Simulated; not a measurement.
What PBE and CCSD(T) cost for BeH4O2Cl2

BeH4O2Cl2 has 9 atoms, and is taken here as neutral and with spin multiplicity 1. A run at the CCSD(T)/def2-TZVPP level (221 basis functions) took 1.8 min, on 4 threads of an Arm Neoverse V2, building on an earlier run. Every run below took under five minutes.

Neighbour distances: Be–Cl 1.96 Å, Be–O 1.75 Å, O–H 0.97 Å. Single points, computed with an electronic-structure code. Settings: no search from other starts; started from an earlier run. Each run used 4 threads of an Arm Neoverse V2.

Method      Basis                       Energy (hartree)  Correlation energy (hartree)  HOMO–LUMO gap (eV)  Dipole (D)  Wall time  Notes
BLYP-D4     def2-TZVP (179 functions)   −1088.26919       –                             4.81                –           1.7 s
PBE-D4      def2-TZVP (179 functions)   −1087.73443       –                             5.04                –           1.4 s
r²SCAN-D4   def2-TZVP (179 functions)   −1088.16274       –                             6.06                4.18        3.4 s      also forces
HF          def2-TZVP (179 functions)   −1085.99250       –                             12.59               –           1.1 s
PBE0-D4     def2-TZVP (179 functions)   −1087.81864       –                             7.20                –           2.1 s
r²SCAN0-D4  def2-TZVP (179 functions)   −1088.13601       –                             7.86                –           3.6 s
ωB97M-V     def2-TZVP (179 functions)   −1088.20289       –                             10.60               –           6.0 s
B2PLYP      def2-TZVP (179 functions)   −1087.93043       –                             –                   –           3.3 s      12 frozen orbitals
MP2         def2-TZVP (179 functions)   −1086.94759       −0.95509                      –                   –           1.4 s      12 frozen orbitals
RPA@PBE     def2-TZVP (179 functions)   −1087.46249       −1.51820                      –                   –           2.9 s      12 frozen orbitals
CCSD(T)     def2-TZVPP (221 functions)  −1087.05293       −1.05451                      –                   –           1.8 min    12 frozen orbitals

No ratio to PBE-D4/def2-TZVP is drawn for the higher levels, because of different settings or a start from an earlier run.

The CCSD(T)/def2-TZVPP run was launched with:
    dft run in.yaml --threads 4 --pin off --events-out ev --progress --plain --max-ram 3916MiB

Each time is the wall time of a single run on a shared host, where other jobs can slow it. The program was a development build of December 2026, and later builds may differ in speed. Results belong to these settings; their convergence is not shown here.
